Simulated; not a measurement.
# How long does PBE0 take for VSCl3?

VSCl3 has 5 atoms, and is taken here as neutral and with spin multiplicity 3, which need not be its ground state. A run at the PBE0-D4/def2-TZVP level (193 basis functions) took 34 s, on 4 threads of an Arm Neoverse V2. Every run below took under a minute.

Neighbour distances: V–Cl 2.12 Å, V–S 1.97 Å. Single points, computed with an electronic-structure code. Settings: def2-TZVP (193 functions); unrestricted; no search from other starts. Each run used 4 threads of an Arm Neoverse V2.

| Method | Energy (hartree) | Wall time | Notes |
| --- | --- | --- | --- |
| PBE-D4 | −2722.05810 | 22 s | started from an earlier run |
| r²SCAN-D4 | −2722.85816 | 31 s | started from an earlier run |
| PBE0-D4 | −2722.17694 | 34 s |  |

No ratio to PBE-D4 is drawn for r²SCAN-D4 or PBE0-D4, because of different settings or a start from an earlier run.

The PBE0-D4 run was launched with `dft run in.yaml --threads 4 --pin off --events-out ev --progress --plain --max-ram 3916MiB`.

Times are wall-clock times, each measured once on a host shared with other jobs, which makes it rough. The times of the program are those of a development build of December 2026. Results belong to these settings; their convergence is not shown here.
